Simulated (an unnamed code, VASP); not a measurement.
# Timings for NaBiO2: PBE, HSE06 and more

The system is a crystal of composition NaBiO2. A run at the HSE06 level (4 atoms, 6×6×4 k mesh) needed 3.7 min in the unnamed code, on 4 threads of an Intel Xeon 6975P-C (Granite Rapids).

Cell: 4 atoms, space group P4/mmm, edges of 3.502, 3.502 and 4.625 Å, angles of 90°, 14.18 Å³ per atom. Single points with bands on a path and Wannier functions, computed with the unnamed code. Settings: a 6×6×4 k mesh; no spin polarisation. Each run used 4 threads of an Intel Xeon 6975P-C (Granite Rapids).

| Method | Basis | Gap (eV) | Wall time |
| --- | --- | --- | --- |
| PBE | PAW, 420 eV | none | 3.1 s |
| r²SCAN | PAW, 500 eV | none | 3.7 s |
| HSE06 | PAW, 420 eV | none | 3.7 min |

No ratio to PBE is drawn for r²SCAN or HSE06, since the runs differ in settings.

The starting cell is the same as above. Relaxation of cell and atoms, run with VASP 6.6.1. Settings: plane waves to 600 eV with PAW (Bi_d, Na_pv, O); a 4×4×4 k mesh; no spin polarisation. HSE06 result: relaxed volume 14.12 Å³/atom, gap 0.69 eV.

HSE06 includes a first relaxation with PBE.

The HSE06 (unnamed code) run was launched with `dft run input.yaml --threads 4 --pin off --max-ram 3686MiB --backend cpu --events-out ev --progress --plain --runs-dir out`.

Times are wall-clock times, each measured once on a shared host, where other jobs can slow it. The times of the unnamed code are those of a development build of December 2026. Gaps are read on the k mesh, which can miss the band edges. The results hold for the settings shown, and need not be converged.
